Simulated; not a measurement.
# How long does HSE06 take for LiInTe2?

The system is a periodic cell of composition LiInTe2. A run at the HSE06 level (4 atoms, 4×4×4 k mesh) finished in 2.8 min, on 4 threads of an Arm Neoverse V1.

Cell: 4 atoms, edges of 7.879, 7.879 and 7.881 Å, angles of 33.4°, 33.4° and 33.3°, 32.99 Å³ per atom. Single points with forces, stress and bands on a path, computed with an electronic-structure code. Settings: no spin polarisation. Each run used 4 threads of an Arm Neoverse V1.

| Method | Basis | k mesh | Gap (eV) | Pressure (GPa) | Largest force (eV/Å) | Wall time | Notes |
| --- | --- | --- | --- | --- | --- | --- | --- |
| PBE | PAW, 420 eV | 6×6×6 | 0.03 | 1.0 | 0.229 | 9.9 s | also fields on a grid |
| r²SCAN | PAW, 500 eV | 6×6×6 | 0.37 | 0.1 | 0.003 | 20 s | also fields on a grid |
| HSE06 | PAW, 420 eV | 4×4×4 | 0.74 | 0.0 | 0.056 | 2.8 min |  |

No ratio to PBE is drawn for r²SCAN or HSE06, since the runs differ in settings.

The HSE06 run was launched with `dft run input.yaml --threads 4 --pin off --max-ram 3686MiB --backend cpu --events-out ev --progress --plain --runs-dir out`.

Each time is the wall time of a single run on a shared host, where other jobs can slow it. The program was a development build of December 2026, and later builds may differ in speed. Gaps are read on the k mesh, which can miss the band edges. The results hold for the settings shown, and need not be converged.
